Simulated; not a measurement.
# C3H4BBrN2: results and run times by method

C3H4BBrN2 (SMILES Bc1cnc(Br)[nH]1) has 11 atoms, and is taken here as neutral and with spin multiplicity 1. A run at the CCSD(T)/def2-SVP level (136 basis functions) needed 56 s, on 2 threads of an Arm Neoverse V2. Every run below took under a minute.

Neighbour distances include: C–Br 1.88 Å, C–N 1.32 to 1.40 Å, C–C 1.40 Å, B–C 1.51 Å. Single points, run with an electronic-structure code. Each one ran with 2 threads of an Arm Neoverse V2.

| Method | Basis | Energy (hartree) | Correlation energy (hartree) | Wall time | Notes |
| --- | --- | --- | --- | --- | --- |
| MP2 | def2-TZVPP (290 functions) | −2823.24927 | −1.24448 | 15 s | 15 frozen orbitals |
| CCSD(T) | def2-SVP (136 functions) | −2822.50278 | −1.09446 | 56 s | 15 frozen orbitals |

No cost ratio is given, since the runs differ in settings.

Another geometry was used too. Neighbour distances include: C–Br 1.86 Å, C–N 1.31 to 1.39 Å, C–C 1.39 Å, B–C 1.52 Å. Single point, run with an electronic-structure code. Settings: def2-SVP (136 functions); no search from other starts. r²SCAN-D4 took 3.9 s on 2 threads of an Arm Neoverse V2. Result: energy −2824.57380 hartree, HOMO–LUMO gap 3.79 eV.

The CCSD(T)/def2-SVP run was launched with `dft run input.yaml --threads 2 --pin off --max-ram 5220MiB --events-out events.jsonl --progress --plain --runs-dir runs`.

Times are wall-clock times, each measured once on a host shared with other jobs, which makes it rough. The times of the program are those of a development build of December 2026. Unless noted, its times include a search for a lower state from other starts. Results belong to these settings; their convergence is not shown here.
